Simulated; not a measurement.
# How long does CCSD(T) take for H3SO?

H3SO has 5 atoms, and is taken here with a charge of +1 and with spin multiplicity 1. A run at the CCSD(T)/def2-TZVPP level (115 basis functions) took 9.0 s, on 2 threads of an AMD EPYC. Every run below took under ten seconds.

Neighbour distances: S–O 1.76 Å, S–H 1.35 Å, O–H 0.98 Å. Single points, computed with an electronic-structure code. Settings: def2-TZVPP (115 functions). Hardware for each run: 2 threads of an AMD EPYC.
- PBE-D4: 1.4 s; energy −474.66299 hartree
- r²SCAN-D4: 2.7 s; energy −474.84423 hartree
- B3LYP-D4: 2.2 s; energy −474.93629 hartree
- PBE0-D4: 1.9 s; energy −474.69390 hartree, HOMO–LUMO gap 5.55 eV
- ωB97M-V: 5.0 s; energy −474.86425 hartree
- CCSD(T) (6 frozen orbitals): 9.0 s; energy −474.31513 hartree, correlation energy −0.45796 hartree

At the same numerical settings on the same kind of machine, r²SCAN-D4 took about 1.9 times as long as PBE-D4, ωB97M-V about 3.5 times and CCSD(T) about 6.3 times.

The CCSD(T) run was launched with `dft run in.yaml --threads 2 --pin off --events-out ev --progress --plain --max-ram 4352MiB`.

Times are wall-clock times, each measured once on a shared host, where other jobs can slow it. The program was a development build of December 2026, and later builds may differ in speed. Unless noted, its times include a search for a lower state from other starts. Results belong to these settings; their convergence is not shown here.
